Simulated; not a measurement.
# C3H12InP: results and run times by method

C3H12InP has 17 atoms, and is taken here with a charge of +1 and with spin multiplicity 2. A run at the CCSD(T)/def2-SVP level (146 basis functions) needed 25 s, on 8 threads of an AMD EPYC 9R45 (Zen 5). Every run below took under a minute.

Neighbour distances: In–P 2.81 Å, In–C 2.12 to 2.64 Å, P–H 1.41 Å, C–H 1.10 Å. Single points, computed with an electronic-structure code. Settings: def2-SVP (146 functions); unrestricted; core potential. Each one ran with 8 threads of an AMD EPYC 9R45 (Zen 5).

| Method | Energy (hartree) | Correlation energy (hartree) | Wall time | Notes |
| --- | --- | --- | --- | --- |
| PBE | −652.17254 | – | 0.88 s |  |
| SVWN5 | −649.74331 | – | 0.58 s |  |
| r²SCAN | −652.48686 | – | 1.3 s |  |
| HF | −650.07154 | – | 0.66 s |  |
| B3LYP | −652.61482 | – | 1.1 s |  |
| PBE0-D4 | −652.24759 | – | 1.1 s |  |
| ωB97M-V | −652.33774 | – | 3.6 s |  |
| B2PLYP | −651.94934 | – | 1.3 s | 12 frozen orbitals |
| MP2 | −650.71139 | −0.63985 | 0.68 s | 12 frozen orbitals |
| RPA@PBE | −651.18184 | −1.16560 | 2.2 s | 12 frozen orbitals |
| CCSD(T) | −650.81882 | −0.74728 | 25 s | 12 frozen orbitals |

No ratio to PBE is drawn for the higher levels, because of different settings or searches for a lower state. MP2 gives 86 % of the correlation energy of CCSD(T).

The CCSD(T) run was launched with `dft run job.yaml --threads 8 --pin off --max-ram 17400MiB --events-out events.jsonl --progress --plain --runs-dir runs`.

Each time is the wall time of a single run on a shared host, where other jobs can slow it. The times of the program are those of a development build of December 2026. Unless noted, its times include a search for a lower state from other starts. The results hold for the settings shown, and need not be converged.
